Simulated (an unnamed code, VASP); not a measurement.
# ScCu3As2: results and run times by method

The system is a crystal of composition ScCu3As2. A relaxation of cell and atoms at the r²SCAN+rVV10 level (6 atoms, 6×6×6 k mesh) needed 21 min in VASP, with 1 MPI rank on an Intel Xeon.

Starting cell: 6 atoms, space group P6/mmm, edges of 5.142, 5.142 and 3.981 Å, angles of 90°, 90° and 120°, 15.19 Å³ per atom. Relaxation of cell and atoms, run with VASP 6.6.1. Settings: plane waves to 600 eV with PAW (As, Cu, Sc_sv); a 6×6×6 k mesh; no spin polarisation. r²SCAN+rVV10 took 21 min with 1 MPI rank on an Intel Xeon. Result: relaxed volume 15.42 Å³/atom, no gap.

The time of r²SCAN+rVV10 includes a first step with PBE, which took 67 s.

Starting cell: 12 atoms, space group P1, edges of 5.135, 5.131 and 8.184 Å, angles of 90.4°, 89.5° and 120.2°, 15.52 Å³ per atom. Relaxation of cell and atoms, run with the unnamed code. Settings: plane waves to 420 eV with PAW; a 6×6×2 k mesh; no spin polarisation; PBEsol. Result: relaxed volume 15.19 Å³/atom, no gap.

Each step of the r²SCAN+rVV10 run was launched with `mpirun -np 1 vasp_std > vasp.out`.

Times are wall-clock times, each measured once on a shared host, where other jobs can slow it. The unnamed code was a development build of December 2026. Results belong to these settings; their convergence is not shown here.
